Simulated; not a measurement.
# CH4InSi: results and run times by method

CH4InSi (SMILES [SiH2][CH2][In]) has 7 atoms, and is taken here as neutral and with spin multiplicity 2. A run at the CCSD(T)/def2-SVP level (78 basis functions) needed 19 s, on 1 thread of an Intel Xeon Platinum 8259CL (Cascade Lake). Every run below took under a minute.

Neighbour distances: In–C 2.33 Å, Si–C 1.84 Å, Si–H 1.51 Å, C–H 1.10 Å. Single points, run with an electronic-structure code. Settings: unrestricted; core potential. Each run used 1 thread of an Intel Xeon Platinum 8259CL (Cascade Lake).

| Method | Basis | Energy (hartree) | Correlation energy (hartree) | Dipole (D) | Wall time | Notes |
| --- | --- | --- | --- | --- | --- | --- |
| PBE0 | def2-TZVPD (172 functions) | −519.94636 | – | 2.08 | 14 s | also forces |
| MP2 | def2-TZVPP (179 functions) | −518.88311 | −0.55614 | – | 20 s | 10 frozen orbitals |
| CCSD(T) | def2-SVP (78 functions) | −518.53035 | −0.35474 | – | 19 s | 10 frozen orbitals |

No ratio to PBE0/def2-TZVPD is drawn for MP2/def2-TZVPP or CCSD(T)/def2-SVP, since the runs differ in settings.

The CCSD(T)/def2-SVP run was launched with `dft run input.yaml --threads 1 --pin off --max-ram 2610MiB --events-out events.jsonl --progress --plain --runs-dir runs`.

Times are wall-clock times, each measured once on a host shared with other jobs, which makes it rough. The times of the program are those of a development build of December 2026. Unless noted, its times include a search for a lower state from other starts. The results hold for the settings shown, and need not be converged.
